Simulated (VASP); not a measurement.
# SmO: results and run times by method

The system is a crystal of composition SmO. A run at the r²SCAN level (2 atoms, 12×12×12 k mesh) needed 5.3 min in VASP, with 1 MPI rank on an Intel Xeon. Every run below took under ten minutes.

Cell: 2 atoms, space group Pm-3m, edges of 3.053 Å, angles of 90°, 14.23 Å³ per atom. Single points, run with VASP 6.6.1. Settings: a 12×12×12 k mesh.
- LDA (plane waves to 600 eV with PAW (O, Sm); spin-polarised; also populations): 62 s with 1 MPI rank on an Intel Xeon; no gap, pressure −9.7 GPa, net moment 5.93 μB
- PBE (plane waves to 600 eV with PAW (O, Sm); spin-polarised; also populations and fields on a grid): 1.7 min with 1 MPI rank on an AMD EPYC (Zen 5); no gap, pressure 2.1 GPa, net moment 5.98 μB
- r²SCAN (plane waves to 800 eV with PAW (O, Sm); no spin polarisation): 5.3 min with 1 MPI rank on an Intel Xeon; no gap, pressure −3.3 GPa

No ratio to PBE is drawn for r²SCAN, since the runs differ in hardware and settings. The time of r²SCAN includes a first step with PBE, which took 2.4 min.

Each step of the r²SCAN run was launched with `mpirun -np 1 vasp_std > vasp.out`.

Each time is the wall time of a single run on a shared host, where other jobs can slow it. Some runs may not have reached the lowest state. The results hold for the settings shown, and need not be converged.
